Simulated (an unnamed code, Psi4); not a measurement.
# SiH4S2 at 9 levels of theory: results, times and hardware

SiH4S2 has 7 atoms, and is taken here with a charge of +1 and with spin multiplicity 2.

Neighbour distances: Si–S 2.13 to 2.14 Å, S–H 1.34 Å, Si–H 1.48 Å. Single points, computed with Psi4 1.11. Settings: def2-SVPD (110 functions); unrestricted.

| Method | Energy (hartree) | Correlation energy (hartree) | Wall time | Hardware | Notes |
| --- | --- | --- | --- | --- | --- |
| BLYP | −1087.64548 | – | 66 s | 1 thread, Intel Xeon Platinum 8488C (Sapphire Rapids) |  |
| r²SCAN | −1087.57861 | – | 1.9 min | 1 thread, Intel Xeon Platinum 8488C (Sapphire Rapids) |  |
| B3LYP | −1087.70862 | – | 41 s | 1 thread, Intel Xeon Platinum 8488C (Sapphire Rapids) |  |
| PBE0 | −1087.25019 | – | 44 s | 1 thread, Intel Xeon Platinum 8488C (Sapphire Rapids) | also forces |
| CCSD | −1086.13221 | −0.41310 | 97 s | 1 thread, AMD EPYC 9R45 (Zen 5) | 15 frozen orbitals |

No ratio to BLYP is drawn for the higher levels, since the runs differ in hardware or settings. The T1 diagnostic reaches 0.067, so coupled cluster is less dependable here than usual. A busy host probably lengthened the run of BLYP.

Another geometry was used too. Neighbour distances: Si–S 2.14 Å, S–H 1.35 Å, Si–H 1.48 Å. Single points, run with the unnamed code. Settings: unrestricted; no search from other starts; started from an earlier run. Each one ran with 4 threads of an Arm Neoverse V1.

| Method | Basis | Energy (hartree) | Correlation energy (hartree) | Notes |
| --- | --- | --- | --- | --- |
| PBE-D4 | def2-TZVP (135 functions) | −1087.54135 | – |  |
| r²SCAN-D4 | def2-TZVP (135 functions) | −1087.94840 | – |  |
| PBE0-D4 | def2-TZVP (135 functions) | −1087.62664 | – |  |
| CCSD(T) | def2-TZVPP (182 functions) | −1086.61921 | −0.52701 | 15 frozen orbitals |

No ratio to PBE-D4/def2-TZVP is drawn for r²SCAN-D4/def2-TZVP, PBE0-D4/def2-TZVP or CCSD(T)/def2-TZVPP, because of different settings or a start from an earlier run. The T1 diagnostic reaches 0.055, so coupled cluster is less dependable here than usual.

The CCSD(T)/def2-TZVPP run was launched with `dft run in.yaml --threads 4 --pin off --events-out ev --progress --plain --max-ram 3916MiB`.

Each time is the wall time of a single run on a shared host, where other jobs can slow it. The unnamed code was a development build of December 2026. The results hold for the settings shown, and need not be converged.
